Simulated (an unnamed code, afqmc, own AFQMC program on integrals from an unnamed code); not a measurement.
The cost of calculations on MoH3O3ClF2

MoH3O3ClF2 (SMILES [OH][Mo]([OH])([OH])([F])([F])[Cl]) has 10 atoms, and is taken here as neutral and with spin multiplicity 1. A run at the AFQMC/HF/def2-SVP level (134 basis functions) finished in afqmc, on one NVIDIA H100 GPU and 2 threads of an AMD EPYC 7R13 (Zen 3), building on an earlier run.

Neighbour distances: Mo–Cl 2.34 Å, Mo–F 1.86 to 1.87 Å, Mo–O 1.84 to 1.85 Å, O–H 0.96 to 0.97 Å. Single points, run with the unnamed code. Settings: core potential. Hardware for each run: 4 threads of an Arm Neoverse V2.

Method      Basis                       Energy (hartree)  Correlation energy (hartree)  HOMO–LUMO gap (eV)  Dipole (D)  Wall time  Notes
LDA         def2-TZVPP (295 functions)  −951.56057        –                             2.54                –           2.6 s
BLYP-D4     def2-TZVPP (295 functions)  −955.97143        –                             2.49                –           4.4 s
B97M-V      def2-TZVPP (295 functions)  −955.74844        –                             2.89                –           17 s
r²SCAN-D4   def2-TZVPP (295 functions)  −955.83894        –                             2.81                2.62        10 s       also forces
HSE06-D4    def2-TZVPP (295 functions)  −955.36547        –                             3.75                –           8.0 s
PBE0-D4     def2-TZVPP (295 functions)  −955.39170        –                             4.53                –           7.5 s
r²SCAN0-D4  def2-TZVPP (295 functions)  −955.67393        –                             4.72                –           13 s
B2PLYP      def2-TZVPP (295 functions)  −955.52530        –                             –                   –           18 s       10 frozen orbitals
MP2         def2-TZVPP (295 functions)  −954.58089        −2.04676                      –                   –           9.0 s      10 frozen orbitals
RPA@PBE     def2-TZVPP (295 functions)  −955.39651        −3.00394                      –                   –           18 s       10 frozen orbitals
CCSD(T)     def2-SVP (134 functions)    −953.35719        −1.56762                      –                   –           53 s       10 frozen orbitals

At the same numerical settings on the same kind of machine, B2PLYP/def2-TZVPP took about 6.7 times as long as LDA/def2-TZVPP, MP2/def2-TZVPP about 3.5 times and RPA@PBE/def2-TZVPP about 6.7 times. No ratio to LDA/def2-TZVPP is drawn for r²SCAN-D4/def2-TZVPP or CCSD(T)/def2-SVP, since the runs differ in settings.

Another geometry was used too. Neighbour distances: Mo–Cl 2.36 Å, Mo–F 1.86 to 1.87 Å, Mo–O 1.84 to 1.85 Å, O–H 0.97 Å. Single points, computed with the unnamed code. Settings: core potential. Hardware for each run: one NVIDIA H100 GPU and 1 thread of an AMD EPYC 7R13 (Zen 3).

Method   Basis                       Energy (hartree)  Correlation energy (hartree)  Wall time  Notes
PBE      def2-TZVP (250 functions)   −955.42494        –                             4.6 s      unrestricted
r²SCAN   def2-TZVP (250 functions)   −955.82082        –                             5.5 s      unrestricted
PBE0     def2-TZVP (250 functions)   −955.36631        –                             4.3 s      unrestricted
B2PLYP   def2-TZVP (250 functions)   −955.40838        –                             10 s       14 frozen orbitals; unrestricted
CCSD(T)  def2-TZVPP (295 functions)  −954.33566        −1.80152                      6.0 s      14 frozen orbitals

No ratio to PBE/def2-TZVP is drawn for the higher levels, because of different settings or searches for a lower state.

The geometry is the same as just above. Single point, run with afqmc (an in-house AFQMC program). Settings: def2-SVP (134 functions); 48 correlated electrons; integrals made beforehand; AFQMC/HF (phaseless, with the HF trial state; statistical error 3.91 millihartree). Result: energy −953.22811 hartree.

The AFQMC/HF/def2-SVP run was launched with:
    afqmc ham --method phaseless --trial hf --walkers 1000 --populations 20 --least-time 40 --time-step 0.005 --steps-per-block 20 --equilibration-blocks 160 --max-blocks 4000 --target-error 0.0021000000000000003 --factor-cut 1e-05 --seed 7714 --taylor-order 6

Times are wall-clock times, each measured once on a shared host, where other jobs can slow it. Other jobs may have used the GPU too. The times of the unnamed code are those of a development build of December 2026. Unless noted, its times include a search for a lower state from other starts. Results belong to these settings; their convergence is not shown here.
